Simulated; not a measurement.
# CGe4: results and run times by method

CGe4 has 5 atoms, and is taken here as neutral and with spin multiplicity 5, which need not be its ground state. A run at the CCSD(T)/def2-SVP level (142 basis functions) needed 1.9 min, on 4 threads of an Arm Neoverse V2, building on an earlier run.

Neighbour distances: Ge–Ge 2.90 Å, Ge–C 1.96 to 2.10 Å. Single points, computed with an electronic-structure code. Settings: unrestricted; no search from other starts. Each run used 4 threads of an Arm Neoverse V2.

| Method | Basis | Energy (hartree) | Correlation energy (hartree) | Wall time | Notes |
| --- | --- | --- | --- | --- | --- |
| PBE-D4 | def2-TZVP (223 functions) | −8344.76498 | – | 4.9 s | started from an earlier run |
| r²SCAN-D4 | def2-TZVP (223 functions) | −8345.98140 | – | 13 s | started from an earlier run |
| HF | STO-3G (77 functions) | −8244.17075 | – | 1.6 s |  |
| B3LYP-D4 | def2-TZVP (223 functions) | −8346.23237 | – | 9.5 s | started from an earlier run |
| HSE06-D4 | def2-TZVP (223 functions) | −8344.95635 | – | 11 s | started from an earlier run |
| PBE0-D4 | def2-TZVP (223 functions) | −8344.95384 | – | 10 s | started from an earlier run |
| MP2 | def2-TZVP (223 functions) | −8340.28033 | −1.03233 | 19 s | 37 frozen orbitals; started from an earlier run |
| CCSD(T) | def2-SVP (142 functions) | −8339.12355 | −0.97590 | 1.9 min | 37 frozen orbitals; started from an earlier run |

No ratio to PBE-D4/def2-TZVP is drawn for the higher levels, because of different settings or a start from an earlier run.

The CCSD(T)/def2-SVP run was launched with `dft run in.yaml --threads 4 --pin off --events-out ev --progress --plain --max-ram 4787MiB`.

Each time is the wall time of a single run on a shared host, where other jobs can slow it. The times of the program are those of a development build of December 2026. Results belong to these settings; their convergence is not shown here.
